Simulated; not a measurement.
The cost of calculations on C6H10O

C6H10O has 17 atoms, and is taken here with a charge of +1 and with spin multiplicity 2. A run at the CCSD(T)/def2-TZVPP level (357 basis functions) took 2.0 min, on one NVIDIA H100 GPU and 2 threads of an AMD EPYC 7R13 (Zen 3). Every run below took under five minutes.

Neighbour distances: C–O 1.21 Å, C–C 1.34 to 1.51 Å, C–H 1.09 to 1.10 Å. Single points, run with an electronic-structure code. Settings: unrestricted. Hardware for each run: one NVIDIA H100 GPU and 2 threads of an AMD EPYC 7R13 (Zen 3).

Method     Basis                       Energy (hartree)  Correlation energy (hartree)  Wall time  Notes
PBE-D4     def2-TZVPP (357 functions)  −309.28373        –                             18 s
r²SCAN-D4  def2-TZVPP (357 functions)  −309.49440        –                             18 s
B3LYP-D4   def2-TZVPP (357 functions)  −309.69472        –                             15 s
PBE0-D4    def2-TZVPP (357 functions)  −309.30545        –                             17 s
ωB97M-V    def2-TZVPP (357 functions)  −309.51601        –                             22 s
B2PLYP     def2-TZVPP (357 functions)  −309.39016        –                             14 s       7 frozen orbitals
MP2        def2-QZVPP (699 functions)  −308.97095        −1.23685                      15 s       7 frozen orbitals
CCSD(T)    def2-TZVPP (357 functions)  −309.00384        −1.28370                      2.0 min    7 frozen orbitals

No ratio to PBE-D4/def2-TZVPP is drawn for the higher levels, because of different settings or searches for a lower state.

The CCSD(T)/def2-TZVPP run was launched with:
    dft run in.yaml --threads 2 --pin off --events-out ev --progress --plain --max-ram 32768MiB --backend cuda --devices 0, --max-vram 18GiB

Times are wall-clock times, each measured once on a host shared with other jobs, which makes it rough. Other jobs may have used the GPU too. The program was a development build of December 2026, and later builds may differ in speed. Unless noted, its times include a search for a lower state from other starts. The results hold for the settings shown, and need not be converged.
